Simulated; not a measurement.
C2H12AlNSi2 at 2 levels of theory: results, times and hardware

C2H12AlNSi2 (SMILES C[N]([AlH2])[SiH2]C[SiH3]) has 18 atoms, and is taken here as neutral and with spin multiplicity 1. A run at the r²SCAN-D4/def2-SVP level (156 basis functions) took 2.5 s, on 4 threads of an Arm Neoverse V1. Every run below took under ten seconds.

Neighbour distances include: Si–N 1.73 Å, Si–C 1.88 to 1.90 Å, Al–N 1.83 Å, C–N 1.46 Å. Single points, computed with an electronic-structure code. Each one ran with 4 threads of an Arm Neoverse V1.

Method     Basis                     Energy (hartree)  Wall time  Notes
r²SCAN-D4  def2-SVP (156 functions)  −959.10674        2.5 s      no search from other starts
HF         STO-3G (54 functions)     −945.82177        0.22 s

No ratio is drawn from the two times, since the runs differ in settings.

The r²SCAN-D4/def2-SVP run was launched with:
    dft run input.yaml --threads 4 --pin off --max-ram 7830MiB --events-out events.jsonl --progress --plain --runs-dir runs

Times are wall-clock times, each measured once on a host shared with other jobs, which makes it rough. The times of the program are those of a development build of December 2026. Unless noted, its times include a search for a lower state from other starts. The results hold for the settings shown, and need not be converged.
